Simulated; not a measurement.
# How long does CCSD(T) take for VNH2OClF?

VNH2OClF (SMILES [NH2][V](=[O])([F])[Cl]) has 7 atoms, and is taken here as neutral and with spin multiplicity 1. A run at the CCSD(T)/def2-TZVPP level (227 basis functions) needed 8.8 min, on 4 threads of an AMD EPYC 7571. Every run below took under ten minutes.

Neighbour distances include: V–Cl 2.16 Å, V–F 1.73 Å, V–O 1.54 Å, V–N 1.80 Å. Single points, computed with an electronic-structure code. Each run used 4 threads of an AMD EPYC 7571.

| Method | Basis | Energy (hartree) | Correlation energy (hartree) | HOMO–LUMO gap (eV) | Dipole (D) | Wall time | Notes |
| --- | --- | --- | --- | --- | --- | --- | --- |
| BLYP-D4 | def2-TZVPP (227 functions) | −1635.59863 | – | 3.32 | – | 6.5 s |  |
| revPBE-D4 | def2-TZVPP (227 functions) | −1635.33405 | – | 3.38 | – | 6.0 s |  |
| B97M-V | def2-TZVPP (227 functions) | −1635.12920 | – | 3.73 | – | 22 s |  |
| r²SCAN-D4 | def2-TZVPP (227 functions) | −1635.40559 | – | 3.68 | 3.48 | 15 s | also forces |
| BHLYP-D4 | def2-TZVPP (227 functions) | −1635.33544 | – | 7.96 | – | 11 s |  |
| HSE06-D4 | def2-TZVPP (227 functions) | −1634.90615 | – | 4.85 | – | 11 s |  |
| PBE0-D4 | def2-TZVPP (227 functions) | −1634.93160 | – | 5.63 | – | 11 s |  |
| B2PLYP | def2-TZVPP (227 functions) | −1635.13207 | – | – | – | 22 s | 13 frozen orbitals |
| MP2 | def2-QZVPP (394 functions) | −1634.16699 | −1.67351 | – | – | 64 s | 13 frozen orbitals |
| RPA@PBE | def2-TZVPP (227 functions) | −1634.56936 | −2.23545 | – | – | 20 s | 13 frozen orbitals |
| CCSD(T) | def2-TZVPP (227 functions) | −1634.02586 | −1.57310 | – | – | 8.8 min | 13 frozen orbitals |

On like hardware and at like settings, B2PLYP/def2-TZVPP took about 3.4 times as long as BLYP-D4/def2-TZVPP, RPA@PBE/def2-TZVPP about 3.1 times and CCSD(T)/def2-TZVPP about 81 times. No ratio to BLYP-D4/def2-TZVPP is drawn for r²SCAN-D4/def2-TZVPP or MP2/def2-QZVPP, since the runs differ in settings.

The CCSD(T)/def2-TZVPP run was launched with `dft run in.yaml --threads 4 --pin off --events-out ev --progress --plain --max-ram 10444MiB`.

Times are wall-clock times, each measured once on a shared host, where other jobs can slow it. The program was a development build of December 2026, and later builds may differ in speed. Unless noted, its times include a search for a lower state from other starts. Results belong to these settings; their convergence is not shown here.
